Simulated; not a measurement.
# BSi95C96: results and run times by method

The system is a supercell of composition BSi95C96 with a charge of −2 per cell. A run at the HSE06 level (192 atoms, 1×1×1 shifted k mesh) needed 4.2 min, on one NVIDIA GB300 GPU and 8 threads of an Arm Neoverse V2. Every run below took under five minutes.

Cell: 192 atoms, edges of 12.312, 15.994 and 10.076 Å, angles of 90°, 10.33 Å³ per atom. Single points with forces, populations and analysis of states, computed with an electronic-structure code. Settings: a 1×1×1 shifted k mesh; spin-polarised; symmetry off. Each run used one NVIDIA GB300 GPU and 8 threads of an Arm Neoverse V2.
- r²SCAN (plane waves to 500 eV with PAW): 27 s; gap 0.05 eV, largest force 0.272 eV/Å, net moment 0.87 μB
- HSE06 (plane waves to 420 eV with PAW): 4.2 min; largest force 0.183 eV/Å

No cost ratio is given, since the runs differ in settings. At one k point in this cell, the results of HSE06 may be off.

The HSE06 run was launched with `dft run in.yaml --threads 8 --pin off --max-ram 118750MiB --runs-dir r --events-out ev --progress --plain --backend cuda --devices 0,`.

Times are wall-clock times, each measured once on a shared host, where other jobs can slow it. Other jobs may have used the GPU too. The program was a development build of December 2026, and later builds may differ in speed. With spin, its times can include a search for a lower state. Gaps lie between the cell's highest filled and lowest empty level on the k mesh. Results belong to these settings; their convergence is not shown here.
